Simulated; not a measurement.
SiH2O2: results and run times by method

SiH2O2 has 5 atoms, and is taken here with a charge of −1 and with spin multiplicity 2. A run at the CCSD(T)/def2-TZVPP level (132 basis functions) took 93 s, on 1 thread of an Intel Xeon Platinum 8259CL (Cascade Lake).

Neighbour distances: Si–O 1.78 to 1.81 Å, O–H 0.96 to 0.97 Å. Single points, computed with an electronic-structure code. Settings: def2-TZVPP (132 functions); unrestricted. Hardware for each run: 1 thread of an Intel Xeon Platinum 8259CL (Cascade Lake).

Method   Energy (hartree)  Correlation energy (hartree)  Wall time  Notes
PBE      −440.96462        –                             4.8 s
r²SCAN   −441.16766        –                             8.7 s
HF       −439.92837        –                             4.2 s
B3LYP    −441.29105        –                             4.5 s
ωB97M-V  −441.20297        –                             20 s
MP2      −440.52597        −0.59759                      4.5 s      7 frozen orbitals
CCSD(T)  −440.56415        −0.63577                      93 s       7 frozen orbitals

No ratio to PBE is drawn for the higher levels, because of different settings or searches for a lower state. MP2 gives 94 % of the correlation energy of CCSD(T).

The CCSD(T) run was launched with:
    dft run job.yaml --threads 1 --pin off --max-ram 3480MiB --events-out events.jsonl --progress --plain --runs-dir runs

Each time is the wall time of a single run on a shared host, where other jobs can slow it. The program was a development build of December 2026, and later builds may differ in speed. Unless noted, its times include a search for a lower state from other starts. The results hold for the settings shown, and need not be converged.
